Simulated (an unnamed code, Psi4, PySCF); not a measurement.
# AlBH6: results and run times by method

AlBH6 has 8 atoms, and is taken here as neutral and with spin multiplicity 1. A run at the CCSD(T)/def2-TZVPD level (134 basis functions) took 1.1 s in the unnamed code, on 4 threads of an AMD EPYC 9R45 (Zen 5), building on an earlier run.

Neighbour distances: Al–B 2.16 Å, Al–H 1.57 to 1.75 Å, B–H 1.19 to 1.28 Å. Single points, computed with the unnamed code. Settings: no search from other starts. Each one ran with 4 threads of an AMD EPYC 9R45 (Zen 5).

| Method | Basis | Energy (hartree) | Correlation energy (hartree) | HOMO–LUMO gap (eV) | Dipole (D) | Wall time | Notes |
| --- | --- | --- | --- | --- | --- | --- | --- |
| LDA | def2-TZVP (104 functions) | −269.46747 | – | 5.17 | – | 0.20 s | started from an earlier run |
| PBE-D4 | def2-TZVP (104 functions) | −270.68321 | – | 5.41 | – | 0.25 s | started from an earlier run |
| B97M-V | def2-TZVP (104 functions) | −270.83894 | – | 5.97 | – | 0.75 s | started from an earlier run |
| r²SCAN-D4 | def2-TZVP (104 functions) | −270.83040 | – | 6.11 | 1.06 | 0.50 s | started from an earlier run; also forces |
| HF | def2-TZVP (104 functions) | −270.08335 | – | 13.59 | – | 0.15 s | started from an earlier run |
| B3LYP | 6-31G (34 functions) | −270.84224 | – | – | – | 0.15 s |  |
| BHLYP-D4 | def2-TZVP (104 functions) | −270.86901 | – | 9.62 | – | 0.30 s | started from an earlier run |
| HSE06-D4 | def2-TZVP (104 functions) | −270.71303 | – | 6.74 | – | 0.30 s | started from an earlier run |
| B2PLYP | def2-TZVP (104 functions) | −270.72032 | – | – | – | 0.40 s | 6 frozen orbitals; started from an earlier run |
| MP2 | def2-TZVP (104 functions) | −270.30199 | −0.21865 | – | – | 0.15 s | 6 frozen orbitals; started from an earlier run |
| RPA@PBE | def2-TZVP (104 functions) | −270.51315 | −0.45576 | – | – | 0.35 s | 6 frozen orbitals; started from an earlier run |
| CCSD(T) | def2-TZVPD (134 functions) | −270.35455 | −0.27097 | – | – | 1.1 s | 6 frozen orbitals; started from an earlier run |

No ratio to PBE-D4/def2-TZVP is drawn for the higher levels, because of different settings or a start from an earlier run.

Another geometry was used too. Neighbour distances: Al–B 2.22 Å, Al–H 1.55 to 1.76 Å, B–H 1.18 to 1.30 Å. Single point, run with PySCF 2.14.0. Settings: 6-31G* (44 functions). G₀W₀@TPSSh result: HOMO–LUMO gap 11.62 eV.

The GW gap is that between quasiparticle levels.

The geometry is the same as just above. Single points, computed with Psi4 1.11.

| Method | Basis | Energy (hartree) | HOMO–LUMO gap (eV) | Dipole (D) | Notes |
| --- | --- | --- | --- | --- | --- |
| SVWN5 | 6-311+G** (88 functions) | −269.46290 | 5.00 | 0.65 |  |
| r²SCAN | def2-TZVP (104 functions) | −270.82566 | 5.93 | 0.52 | also forces |
| B3LYP | def2-TZVP (104 functions) | −270.91584 | 7.00 | 0.60 | also forces |

No ratio to SVWN5/6-311+G** is drawn for r²SCAN/def2-TZVP or B3LYP/def2-TZVP, since the runs differ in hardware and settings.

The CCSD(T)/def2-TZVPD run was launched with `dft run in.yaml --threads 4 --pin off --events-out ev --progress --plain --max-ram 3916MiB`.

Times are wall-clock times, each measured once on a host shared with other jobs, which makes it rough. The times of the unnamed code are those of a development build of December 2026. The results hold for the settings shown, and need not be converged.
